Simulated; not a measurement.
# The cost of calculations on C3H3F2N

C3H3F2N (SMILES FC1(F)C=NC1) has 9 atoms, and is taken here as neutral and with spin multiplicity 1. A run at the r²SCAN-D4/def2-SVP level (99 basis functions) took 1.6 s, on 2 threads of an Intel Xeon.

Neighbour distances: C–F 1.35 Å, C–N 1.28 to 1.47 Å, C–C 1.51 to 1.55 Å, C–H 1.07 to 1.09 Å. Single points, run with an electronic-structure code. Each one ran with 2 threads of an Intel Xeon.

| Method | Basis | Energy (hartree) | Wall time | Notes |
| --- | --- | --- | --- | --- |
| r²SCAN-D4 | def2-SVP (99 functions) | −370.02857 | 1.6 s | no search from other starts |
| HF | STO-3G (33 functions) | −363.71154 | 0.27 s |  |

No ratio is drawn from the two times, since the runs differ in settings.

The r²SCAN-D4/def2-SVP run was launched with `dft run input.yaml --threads 2 --pin off --max-ram 4350MiB --events-out events.jsonl --progress --plain --runs-dir runs`.

Each time is the wall time of a single run on a shared host, where other jobs can slow it. The times of the program are those of a development build of December 2026. Unless noted, its times include a search for a lower state from other starts. The results hold for the settings shown, and need not be converged.
